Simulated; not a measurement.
# Ga5Cl at 8 levels of theory: results, times and hardware

Ga5Cl has 6 atoms, and is taken here as neutral and with spin multiplicity 1. A run at the RPA@PBE/def2-TZVP level (277 basis functions) finished in 16 s, on 4 threads of an Arm Neoverse V1, building on an earlier run. Every run below took under a minute.

Neighbour distances: Ga–Ga 2.48 to 2.64 Å, Ga–Cl 2.46 Å. Single points, run with an electronic-structure code. Settings: def2-TZVP (277 functions); no search from other starts; started from an earlier run. Each run used 4 threads of an Arm Neoverse V1.

| Method | Energy (hartree) | Correlation energy (hartree) | HOMO–LUMO gap (eV) | Dipole (D) | Wall time | Notes |
| --- | --- | --- | --- | --- | --- | --- |
| PBE-D4 | −10082.98285 | – | 0.67 | 1.06 | 8.0 s | also forces |
| revPBE-D4 | −10083.83876 | – | 0.69 | – | 6.0 s |  |
| r²SCAN-D4 | −10084.50475 | – | 0.84 | – | 16 s |  |
| HF | −10075.78039 | – | 5.69 | – | 14 s |  |
| PBE0-D4 | −10083.18103 | – | 1.90 | – | 25 s |  |
| r²SCAN0-D4 | −10084.35594 | – | 1.99 | – | 25 s |  |
| MP2 | −10077.08802 | −1.30763 | – | – | 29 s | 50 frozen orbitals |
| RPA@PBE | −10077.57820 | −1.93894 | – | – | 16 s | 50 frozen orbitals |

No ratio to PBE-D4 is drawn for the higher levels, since the runs differ in settings.

The RPA@PBE run was launched with `dft run in.yaml --threads 4 --pin off --events-out ev --progress --plain --max-ram 4787MiB`.

Each time is the wall time of a single run on a host shared with other jobs, which makes it rough. The program was a development build of December 2026, and later builds may differ in speed. Results belong to these settings; their convergence is not shown here.
